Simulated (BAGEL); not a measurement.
# Timings for ScH2O2Cl: HF, B3LYP and more

ScH2O2Cl (SMILES [OH][Sc]([OH])[Cl]) has 6 atoms, and is taken here as neutral and with spin multiplicity 1. A run at the B3LYP/6-31G* level (84 basis functions) took 9.0 s in BAGEL, on 1 thread of an Intel Xeon 6975P-C (Granite Rapids).

Neighbour distances: Sc–Cl 2.32 Å, Sc–O 1.85 Å, O–H 0.95 Å. Single points, run with BAGEL 1.2.2. Settings: 6-31G* (84 functions); density fitting with qzvpp-jkfit. Hardware for each run: 1 thread of an Intel Xeon 6975P-C (Granite Rapids).
- HF: 2.2 s; energy −1370.29843 hartree, HOMO–LUMO gap 12.56 eV, dipole 4.36 D
- B3LYP: 9.0 s; energy −1372.71477 hartree, HOMO–LUMO gap 5.69 eV, dipole 4.34 D
- PBE0: 8.7 s; energy −1372.18079 hartree, HOMO–LUMO gap 6.37 eV, dipole 4.40 D

No ratio to HF is drawn for B3LYP or PBE0, because of a very short run.

The B3LYP run was launched with `BAGEL_NUM_THREADS=1 BAGEL input.json > input.out`.

Times are wall-clock times, each measured once on a shared host, where other jobs can slow it. The results hold for the settings shown, and need not be converged.
